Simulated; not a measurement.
# The cost of calculations on C3H5BS

C3H5BS has 10 atoms, and is taken here with a charge of +1 and with spin multiplicity 2. A run at the B97/x2c-TZVPPall level (236 basis functions) needed 70 s, on 2 threads of an Arm Neoverse V1.

Neighbour distances include: C–S 1.68 Å, C–C 1.32 to 1.52 Å, B–C 1.50 Å, S–H 1.35 Å. Single points with forces, run with an electronic-structure code. Hardware for each run: 2 threads of an Arm Neoverse V1.
- RPBE (def2-mTZVP, 113 functions; unrestricted): 5.5 s; energy −539.96855 hartree
- B97M-V (aug-cc-pVTZ, 349 functions; restricted open-shell; density fitting): 1.8 min; energy −539.92351 hartree
- B97 (x2c-TZVPPall, 236 functions; unrestricted): 70 s; energy −541.05183 hartree

No ratio to RPBE/def2-mTZVP is drawn for B97M-V/aug-cc-pVTZ or B97/x2c-TZVPPall, since the runs differ in settings.

The B97/x2c-TZVPPall run was launched with `dft run in.yaml --threads 2 --pin off --events-out ev --progress --plain --max-ram 4352MiB`.

Times are wall-clock times, each measured once on a host shared with other jobs, which makes it rough. The times of the program are those of a development build of December 2026. Unless noted, its times include a search for a lower state from other starts. The results hold for the settings shown, and need not be converged.
